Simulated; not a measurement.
# What PBE and RPA@PBE cost for Y2O2

Y2O2 has 4 atoms, and is taken here as neutral and with spin multiplicity 3, which need not be its ground state. A run at the RPA@PBE/def2-TZVP level (142 basis functions) finished in 3.7 s, on 4 threads of an Intel Xeon at 2.6 GHz, building on an earlier run. Every run below took under a minute.

Neighbour distances: Y–Y 3.12 Å, Y–O 2.18 Å, O–O 1.46 Å. Single points, computed with an electronic-structure code. Settings: def2-TZVP (142 functions); unrestricted; no search from other starts; core potential; started from an earlier run. Each run used 4 threads of an Intel Xeon at 2.6 GHz.

| Method | Energy (hartree) | Correlation energy (hartree) | Wall time | Notes |
| --- | --- | --- | --- | --- |
| PBE-D4 | −226.97099 | – | 2.6 s |  |
| B97M-V | −227.08194 | – | 8.5 s |  |
| r²SCAN-D4 | −227.06097 | – | 11 s |  |
| PBE0-D4 | −226.91654 | – | 6.0 s |  |
| r²SCAN0-D4 | −226.96885 | – | 11 s |  |
| ωB97X-V | −226.97019 | – | 24 s |  |
| RPA@PBE | −226.84942 | −1.42632 | 3.7 s | 2 frozen orbitals |

No ratio to PBE-D4 is drawn for the higher levels, because of a start from an earlier run. ⟨S²⟩ of the unrestricted determinant reaches 2.17, against 2.00 for a pure spin state.

The RPA@PBE run was launched with `dft run in.yaml --threads 4 --pin off --events-out ev --progress --plain --max-ram 3916MiB`.

Times are wall-clock times, each measured once on a host shared with other jobs, which makes it rough. The program was a development build of December 2026, and later builds may differ in speed. Results belong to these settings; their convergence is not shown here.
